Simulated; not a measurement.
# How long does r²SCAN take for MgNSeS?

MgNSeS has 4 atoms, and is taken here with a charge of +1 and with spin multiplicity 1. A run at the r²SCAN-D4/def2-SVP level (82 basis functions) needed 6.3 s, on 1 thread of an AMD EPYC (Zen 3). Every run below took under ten seconds.

Neighbour distances include: Mg–Se 2.59 Å, N–Se 1.67 Å, Mg–S 2.49 Å, N–S 1.55 Å. Single points, computed with an electronic-structure code. Hardware for each run: 1 thread of an AMD EPYC (Zen 3).

| Method | Basis | Energy (hartree) | Wall time | Notes |
| --- | --- | --- | --- | --- |
| r²SCAN-D4 | def2-SVP (82 functions) | −3053.68022 | 6.3 s | no search from other starts |
| HF | STO-3G (41 functions) | −3017.41531 | 1.2 s |  |

No cost ratio is given, since the runs differ in settings.

The r²SCAN-D4/def2-SVP run was launched with `dft run input.yaml --threads 1 --pin off --max-ram 2610MiB --events-out events.jsonl --progress --plain --runs-dir runs`.

Times are wall-clock times, each measured once on a shared host, where other jobs can slow it. The times of the program are those of a development build of December 2026. Unless noted, its times include a search for a lower state from other starts. Results belong to these settings; their convergence is not shown here.
